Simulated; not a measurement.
# How long does r²SCAN take for CaGa63As63?

The system is a supercell of composition CaGa63As63 with a charge of +2 per cell. A run at the r²SCAN level (127 atoms, 2×2×2 shifted k mesh) needed 31 s, on one NVIDIA H100 GPU and 4 threads of an AMD EPYC 7R13 (Zen 3). Every run below took under five minutes.

Cell: 127 atoms, edges of 16.023 Å, angles of 60°, 22.90 Å³ per atom. Single points with forces, run with an electronic-structure code. Settings: a 2×2×2 shifted k mesh; no spin polarisation. Hardware for each run: one NVIDIA H100 GPU and 4 threads of an AMD EPYC 7R13 (Zen 3).
- PBE (plane waves to 420 eV with PAW (an earlier set); started from an earlier run; also populations and analysis of states): 77 s; no gap, largest force 0.108 eV/Å
- r²SCAN (plane waves to 500 eV with PAW (an earlier set)): 31 s; no gap, largest force 0.206 eV/Å

No cost ratio is given, since the runs differ in settings.

Times are wall-clock times, each measured once on a host shared with other jobs, which makes it rough. Other jobs may have used the GPU too. The program was a development build of December 2026, and later builds may differ in speed. Results belong to these settings; their convergence is not shown here.
